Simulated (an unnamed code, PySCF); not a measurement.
# Timings for Si3PH9O: CCSD(T) and more

Si3PH9O (SMILES [SiH3]O[SiH2]P[SiH3]) has 14 atoms, and is taken here as neutral and with spin multiplicity 1. A run at the CCSD(T)/def2-SVP level (131 basis functions) took 10 s in the unnamed code, on 4 threads of an Arm Neoverse V1.

Neighbour distances: Si–P 2.26 to 2.27 Å, Si–O 1.66 Å, P–H 1.43 Å, Si–H 1.49 to 1.50 Å. Single points, computed with the unnamed code. Each run used 4 threads of an Arm Neoverse V1.
- MP2 (def2-TZVPP, 325 functions; 21 frozen orbitals): 7.5 s; energy −1288.59026 hartree, correlation energy −0.77067 hartree
- CCSD(T) (def2-SVP, 131 functions; 21 frozen orbitals): 10 s; energy −1287.99069 hartree, correlation energy −0.70315 hartree

No cost ratio is given, since the runs differ in settings.

Another geometry was used too. Neighbour distances: Si–P 2.23 Å, Si–O 1.62 Å, P–H 1.38 Å, Si–H 1.46 to 1.47 Å. NMR calculation, run with PySCF 2.14.0 (with in-house routines). Settings: pcSseg-1 (158 functions); density fitting; KT3. Result: mean H shielding 27.43 ppm, HOMO–LUMO gap 5.10 eV.

Another geometry was used too. Neighbour distances: Si–P 2.23 Å, Si–O 1.61 to 1.62 Å, P–H 1.38 Å, Si–H 1.46 to 1.47 Å. Single point, computed with the unnamed code. Settings: def2-SVP (131 functions); no search from other starts. r²SCAN-D4 took 2.0 s on 4 threads of an Arm Neoverse V1. Result: energy −1289.95006 hartree.

The CCSD(T)/def2-SVP run was launched with `dft run input.yaml --threads 4 --pin off --max-ram 7830MiB --events-out events.jsonl --progress --plain --runs-dir runs`.

Times are wall-clock times, each measured once on a host shared with other jobs, which makes it rough. The unnamed code was a development build of December 2026, and later builds may differ in speed. Unless noted, its times include a search for a lower state from other starts. Results belong to these settings; their convergence is not shown here.
